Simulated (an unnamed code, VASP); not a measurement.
InSb at 4 levels of theory: results, times and hardware

The system is a crystal of composition InSb. A run at the HSE06 level (2 atoms, 6×6×6 k mesh) took 13 s in the unnamed code, on 4 threads of an Intel Xeon 6975P-C (Granite Rapids).

Cell: 2 atoms, space group I-4m2, edges of 4.401 Å, angles of 97.5°, 97.5° and 137.8°, 26.71 Å³ per atom. Single points with forces and stress, run with the unnamed code. Settings: no spin polarisation.

Method  Basis                         k mesh    Gap (eV)  Pressure (GPa)  Wall time  Hardware
PBEsol  PAW (an earlier set), 420 eV  22×22×22  none      0.0             22 s       2 threads, Intel Xeon at 2.3 GHz
r²SCAN  PAW (an earlier set), 500 eV  14×14×14  none      1.8             15 s       2 threads, Intel Xeon at 2.3 GHz
HSE06   PAW (an earlier set), 420 eV  6×6×6     none      1.3             13 s       4 threads, Intel Xeon 6975P-C (Granite Rapids)

No ratio to PBEsol is drawn for r²SCAN or HSE06, since the runs differ in hardware or settings.

Starting cell: 2 atoms, space group I-4m2, edges of 4.474 Å, angles of 97.7°, 97.7° and 137.1°, 28.38 Å³ per atom. Relaxations of cell and atoms, computed with VASP 6.6.1. Settings: plane waves to 600 eV with PAW (In_d, Sb); a 14×14×14 k mesh; no spin polarisation.

Method  Relaxed volume (Å³/atom)  Gap (eV)
PBE     28.31                     none
r²SCAN  27.59                     none

The cell relaxes to 27.59 Å³ per atom with r²SCAN, against 28.31 with PBE.

The HSE06 run was launched with:
    dft run input.yaml --threads 4 --pin off --max-ram 10240MiB --backend cpu --events-out ev --progress --plain --runs-dir out

Each time is the wall time of a single run on a shared host, where other jobs can slow it. The unnamed code was a development build of December 2026, and later builds may differ in speed. The results hold for the settings shown, and need not be converged.
